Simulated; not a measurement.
The cost of calculations on MgGeH2

MgGeH2 has 4 atoms, and is taken here as neutral and with spin multiplicity 1. A run at the CCSDT(Q)/cc-pVTZ level (105 basis functions) finished in 8.5 s, on one NVIDIA H100 GPU and 2 threads of an AMD EPYC 7R13 (Zen 3).

Neighbour distances: Mg–Ge 2.53 Å, Ge–H 1.56 Å, Mg–H 1.70 Å. Single points, run with an electronic-structure code.

Method    Basis                       Energy (hartree)  Correlation energy (hartree)  Wall time  Hardware                                            Notes
BLYP      cc-pVTZ (105 functions)     −2278.31626       –                             17 s       1 thread, AMD EPYC 7R13 (Zen 3)                     unrestricted
PBE       cc-pVTZ (105 functions)     −2277.80824       –                             18 s       1 thread, AMD EPYC 7R13 (Zen 3)                     unrestricted
r²SCAN    cc-pVTZ (105 functions)     −2278.21771       –                             39 s       1 thread, AMD EPYC 7R13 (Zen 3)                     unrestricted
HF        cc-pVTZ (105 functions)     −2276.13407       –                             9.0 s      1 thread, AMD EPYC 7R13 (Zen 3)                     unrestricted
B3LYP     cc-pVTZ (105 functions)     −2278.32708       –                             26 s       1 thread, AMD EPYC 7R13 (Zen 3)                     unrestricted
PBE0      cc-pVTZ (105 functions)     −2277.88326       –                             17 s       1 thread, AMD EPYC 7R13 (Zen 3)                     unrestricted
ωB97M-V   cc-pVTZ (105 functions)     −2278.11586       –                             51 s       1 thread, AMD EPYC 7R13 (Zen 3)                     unrestricted
B2PLYP    cc-pVTZ (105 functions)     −2277.72254       –                             16 s       1 thread, AMD EPYC 7R13 (Zen 3)                     19 frozen orbitals; unrestricted
RPA@PBE   cc-pVTZ (105 functions)     −2276.38482       −0.28377                      23 s       1 thread, AMD EPYC 7R13 (Zen 3)                     19 frozen orbitals; unrestricted
CCSD(T)   cc-pVTZ (105 functions)     −2276.28076       −0.17289                      6.0 s      1 thread, AMD EPYC 7R13 (Zen 3)                     19 frozen orbitals
CCSD(T)   def2-QZVPP (212 functions)  −2276.29169       −0.17909                      41 s       1 thread, Arm Neoverse V2                           19 frozen orbitals
CCSDT(Q)  cc-pVTZ (105 functions)     −2276.28264       −0.17477                      8.5 s      1 × NVIDIA H100 + 2 threads, AMD EPYC 7R13 (Zen 3)  19 frozen orbitals

No ratio to PBE/cc-pVTZ is drawn for the higher levels, because of different hardware or settings or searches for a lower state. ⟨S²⟩ of the unrestricted determinant reaches 0.98, against 0.00 for a pure spin state. CCSDT(Q)/cc-pVTZ lies 1.88 millihartree below CCSD(T)/cc-pVTZ.

The CCSDT(Q)/cc-pVTZ run was launched with:
    dft run in.yaml --threads 2 --pin off --events-out ev --progress --plain --max-ram 16896MiB --backend cuda --devices 0, --max-vram 18GiB

Each time is the wall time of a single run on a shared host, where other jobs can slow it. Other jobs may have used the GPU too. The program was a development build of December 2026, and later builds may differ in speed. Unless noted, its times include a search for a lower state from other starts. Results belong to these settings; their convergence is not shown here.
